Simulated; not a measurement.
# Timings for MgGa15N16: PBE, HSE06 and more

The system is a supercell of composition MgGa15N16. A run at the HSE06 level (32 atoms, 1×1×1 shifted k mesh) took 64 s, on one NVIDIA H100 GPU and 2 threads of an AMD EPYC 7R13 (Zen 3), building on an earlier run. Every run below took under five minutes.

Cell: 32 atoms, edges of 6.437, 6.437 and 10.487 Å, angles of 90°, 90° and 120°, 11.76 Å³ per atom. Single points with forces, computed with an electronic-structure code. Settings: a 1×1×1 shifted k mesh; spin-polarised; total moment held. Each one ran with one NVIDIA H100 GPU and 2 threads of an AMD EPYC 7R13 (Zen 3).
- PBE (plane waves to 550 eV with PAW (an earlier set)): 6.2 s; gap 0.11 eV, largest force 0.019 eV/Å, net moment 1.00 μB
- r²SCAN (plane waves to 500 eV with PAW (an earlier set)): 8.6 s; gap 0.21 eV, largest force 0.248 eV/Å, net moment 1.00 μB
- HSE06 (plane waves to 420 eV with PAW (an earlier set); started from an earlier run; also populations, field gradients and analysis of states): 64 s; gap 0.95 eV, largest force 0.657 eV/Å, net moment 1.00 μB

No ratio to PBE is drawn for r²SCAN or HSE06, since the runs differ in settings. At one k point in this cell, the results of HSE06 may be off.

Each time is the wall time of a single run on a host shared with other jobs, which makes it rough. Other jobs may have used the GPU too. The program was a development build of December 2026, and later builds may differ in speed. With spin, its times can include a search for a lower state. Gaps lie between the cell's highest filled and lowest empty level on the k mesh. The 1×1×1 mesh is coarse, and a denser one would cost more. The results hold for the settings shown, and need not be converged.
